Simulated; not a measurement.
# ZnSi2NH7 at 2 levels of theory: results, times and hardware

ZnSi2NH7 (SMILES [SiH2]=[NH+][ZnH-][SiH3]) has 11 atoms, and is taken here as neutral and with spin multiplicity 1. A run at the r²SCAN-D4/def2-SVP level (116 basis functions) needed 2.8 s, on 2 threads of an Arm Neoverse V2. Every run below took under ten seconds.

Neighbour distances include: Zn–Si 2.35 Å, Zn–N 2.33 Å, Si–N 1.62 Å, Zn–H 1.57 Å. Single points, computed with an electronic-structure code. Each one ran with 2 threads of an Arm Neoverse V2.

| Method | Basis | Energy (hartree) | HOMO–LUMO gap (eV) | Wall time | Notes |
| --- | --- | --- | --- | --- | --- |
| r²SCAN-D4 | def2-SVP (116 functions) | −2416.70203 | 2.31 | 2.8 s | no search from other starts |
| HF | STO-3G (48 functions) | −2386.14009 | – | 2.4 s |  |

No cost ratio is given, since the runs differ in settings.

The r²SCAN-D4/def2-SVP run was launched with `dft run input.yaml --threads 2 --pin off --max-ram 4350MiB --events-out events.jsonl --progress --plain --runs-dir runs`.

Each time is the wall time of a single run on a shared host, where other jobs can slow it. The program was a development build of December 2026, and later builds may differ in speed. Unless noted, its times include a search for a lower state from other starts. Results belong to these settings; their convergence is not shown here.
